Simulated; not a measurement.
# Timings for AlBO3: PBE and r²SCAN

The system is a crystal of composition AlBO3. A relaxation of cell and atoms at the r²SCAN+rVV10 level (10 atoms, 6×6×6 k mesh) finished in 2.4 min, on 4 threads of an Intel Xeon at 2.5 GHz (Skylake/Cascade Lake). Every run below took under five minutes.

Starting cell: 10 atoms, space group R-3, edges of 5.813 Å, angles of 46.1°, 9.30 Å³ per atom. Relaxation of cell and atoms, computed with an electronic-structure code. Settings: plane waves to 500 eV with PAW; a 6×6×6 k mesh; no spin polarisation. r²SCAN+rVV10 took 2.4 min on 4 threads of an Intel Xeon at 2.5 GHz (Skylake/Cascade Lake). Result: relaxed volume 8.70 Å³/atom, gap 6.02 eV.

Starting cell: 10 atoms, space group R-3, edges of 6.042 Å, angles of 44.6°, 9.88 Å³ per atom. Relaxation of cell and atoms, computed with an electronic-structure code. Further output: fields on a grid. Settings: plane waves to 420 eV with PAW; a 6×6×6 k mesh; no spin polarisation. PBE took 2.1 min on 1 thread of an Arm Neoverse V2. Result: relaxed volume 10.27 Å³/atom, gap 5.31 eV.

The r²SCAN+rVV10 run was launched with `dft run input.yaml --threads 4 --pin off --max-ram 4608MiB --backend cpu --events-out ev --progress --plain --runs-dir out`.

Each time is the wall time of a single run on a host shared with other jobs, which makes it rough. The program was a development build of December 2026, and later builds may differ in speed. Gaps are read on the k mesh, which can miss the band edges. The results hold for the settings shown, and need not be converged.
